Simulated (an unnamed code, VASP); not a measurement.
# TlBi at 3 levels of theory: results, times and hardware

The system is a crystal of composition TlBi. A run at the HSE06 level (4 atoms, 6×6×2 k mesh) needed 3.0 h in VASP, with 1 MPI rank on an AMD EPYC (Zen 5).

Cell: 4 atoms, space group P6_3/mmc, edges of 5.364, 5.364 and 6.309 Å, angles of 90°, 90° and 120°, 39.30 Å³ per atom. Single points with forces and stress, computed with VASP 6.6.1. Settings: no spin polarisation.

| Method | Basis | k mesh | Gap (eV) | Pressure (GPa) | Wall time | Hardware | Notes |
| --- | --- | --- | --- | --- | --- | --- | --- |
| PBE | PAW (Bi_d, Tl_d), 500 eV | 6×6×4 | none | 1.1 | 72 s | 1 MPI rank, Intel Xeon |  |
| r²SCAN | PAW (Bi_d, Tl_d), 550 eV | 6×6×2 | none | −0.3 | 3.8 min | 1 MPI rank, Intel Xeon |  |
| HSE06 | PAW (Bi_d, Tl_d), 400 eV | 6×6×2 | none | −0.6 | 3.0 h | 1 MPI rank, AMD EPYC (Zen 5) | also fields on a grid |

No ratio to PBE is drawn for r²SCAN or HSE06, since the runs differ in hardware or settings. The times of r²SCAN and HSE06 include a first step with PBE, which took 57 s and 30 s.

The cell is the same as above. Single points, computed with the unnamed code. Settings: no spin polarisation.

| Method | Basis | k mesh | Gap (eV) | Pressure (GPa) | Hardware | Notes |
| --- | --- | --- | --- | --- | --- | --- |
| PBE | PAW, 420 eV | 6×6×4 | none | – | 4 threads, Intel Xeon Platinum 8375C (Ice Lake) | also bands on a path and Wannier functions |
| r²SCAN | PAW, 500 eV | 6×6×4 | none | – | 4 threads, Intel Xeon Platinum 8375C (Ice Lake) | also bands on a path, fields on a grid and Wannier functions |
| HSE06 | PAW, 420 eV | 6×6×2 | none | −0.5 | 4 threads, Arm Neoverse V2 | also forces and stress |

No ratio to PBE is drawn for r²SCAN or HSE06, since the runs differ in hardware or settings.

Starting cell: 4 atoms, space group P6_3/mmc, edges of 4.156, 4.156 and 8.898 Å, angles of 90°, 90° and 120°, 33.27 Å³ per atom. Relaxation of cell and atoms, run with VASP 6.6.1. Settings: plane waves to 550 eV with PAW (Bi_d, Tl_d); a 6×6×4 k mesh; no spin polarisation. r²SCAN took 35 min with 1 MPI rank on an Intel Xeon. Result: relaxed volume 32.38 Å³/atom, no gap.

The time of r²SCAN includes a first relaxation with PBE, which took 5.5 min.

Each step of the HSE06 (VASP) run was launched with `mpirun -np 1 vasp_std > vasp.out`.

Each time is the wall time of a single run on a host shared with other jobs, which makes it rough. The unnamed code was a development build of December 2026. The 6×6×2 mesh is coarse, and a denser one would cost more. The results hold for the settings shown, and need not be converged.
